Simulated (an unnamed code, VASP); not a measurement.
# How long does r²SCAN take for Na4ScTaSi3O12?

The system is a periodic cell of composition Na4ScTaSi3O12. A run at the r²SCAN level (42 atoms, 3×3×3 k mesh) took 3.6 min in the unnamed code, on 1 thread of an Arm Neoverse V2.

Cell: 42 atoms, space group R3c, edges of 9.124 Å, angles of 60.4°, 12.91 Å³ per atom. Single points with forces, stress, populations and field gradients, computed with the unnamed code. Settings: a 3×3×3 k mesh; no spin polarisation. Hardware for each run: 1 thread of an Arm Neoverse V2.

| Method | Basis | Gap (eV) | Pressure (GPa) | Largest force (eV/Å) | Wall time |
| --- | --- | --- | --- | --- | --- |
| PBE | PAW, 420 eV | 3.55 | −0.2 | 0.223 | 1.8 min |
| r²SCAN | PAW, 500 eV | 3.93 | −4.6 | 0.395 | 3.6 min |

No cost ratio is given, since the runs differ in settings.

The cell is the same as above. Single point with forces, stress and field gradients, run with VASP 6.6.1. Settings: plane waves to 520 eV with PAW (Na_pv, O, Sc_sv, Si, Ta_pv); a 3×3×3 k mesh; no spin polarisation. r²SCAN result: gap 3.91 eV, pressure −4.2 GPa, largest force 0.367 eV/Å.

The r²SCAN (unnamed code) run was launched with `dft run input.yaml --threads 1 --pin off --max-ram 2560MiB --backend cpu --events-out ev --progress --plain --runs-dir out`.

Each time is the wall time of a single run on a host shared with other jobs, which makes it rough. The times of the unnamed code are those of a development build of December 2026. Gaps are read on the k mesh, which can miss the band edges. The results hold for the settings shown, and need not be converged.
